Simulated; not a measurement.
The cost of calculations on P9

P9 has 9 atoms, and is taken here with a charge of +1 and with spin multiplicity 1. A run at the CCSD(T)/def2-SVP level (162 basis functions) finished in 10 s, on 4 threads of an Intel Xeon 6975P-C (Granite Rapids), building on an earlier run. Every run below took under a minute.

Neighbour distances: P–P 2.19 to 2.52 Å. Single points, computed with an electronic-structure code. Settings: no search from other starts; started from an earlier run. Each one ran with 4 threads of an Intel Xeon 6975P-C (Granite Rapids).

Method      Basis                      Energy (hartree)  Correlation energy (hartree)  HOMO–LUMO gap (eV)  Wall time  Notes
PBE-D4      def2-TZVP (333 functions)  −3070.78629       –                             1.96                4.2 s      also forces
r²SCAN-D4   def2-TZVP (333 functions)  −3071.90676       –                             2.14                7.5 s
PBE0-D4     def2-TZVP (333 functions)  −3071.00053       –                             3.47                13 s
r²SCAN0-D4  def2-TZVP (333 functions)  −3071.84710       –                             3.58                12 s
ωB97X-V     def2-TZVP (333 functions)  −3071.59045       –                             7.17                20 s
B2PLYP      def2-TZVP (333 functions)  −3071.00413       –                             –                   12 s       45 frozen orbitals
MP2         def2-TZVP (333 functions)  −3067.82874       −1.31349                      –                   9.0 s      45 frozen orbitals
CCSD(T)     def2-SVP (162 functions)   −3066.57611       −1.15391                      –                   10 s       45 frozen orbitals

No ratio to PBE-D4/def2-TZVP is drawn for the higher levels, since the runs differ in settings.

The CCSD(T)/def2-SVP run was launched with:
    dft run in.yaml --threads 4 --pin off --events-out ev --progress --plain --max-ram 4787MiB

Times are wall-clock times, each measured once on a shared host, where other jobs can slow it. The times of the program are those of a development build of December 2026. Results belong to these settings; their convergence is not shown here.
